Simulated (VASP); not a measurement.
# How long does r²SCAN take for Cl?

The system is a crystal of composition Cl. A relaxation of cell and atoms at the r²SCAN level (3 atoms, 12×12×10 k mesh) finished in 3.2 h in VASP, with 1 MPI rank on an Intel Xeon.

Starting cell: 3 atoms, space group P3_121, edges of 4.458, 4.458 and 5.058 Å, angles of 90°, 90° and 120°, 29.02 Å³ per atom. Relaxations of cell and atoms, run with VASP 6.6.1. Settings: a 12×12×10 k mesh; no spin polarisation.
- PBEsol (plane waves to 500 eV with PAW (Cl)): 97 min with 1 MPI rank on a virtual AMD Turin; relaxed volume 31.67 Å³/atom, no gap
- r²SCAN (plane waves to 550 eV with PAW (Cl)): 3.2 h with 1 MPI rank on an Intel Xeon; relaxed volume 28.76 Å³/atom, no gap

No cost ratio is given, since the runs differ in hardware and settings. The time of r²SCAN includes a first relaxation with PBE, which took 54 min. A busy host probably lengthened the run of PBEsol.

Each step of the r²SCAN run was launched with `mpirun -np 1 vasp_std > vasp.out`.

Each time is the wall time of a single run on a host shared with other jobs, which makes it rough. Results belong to these settings; their convergence is not shown here.
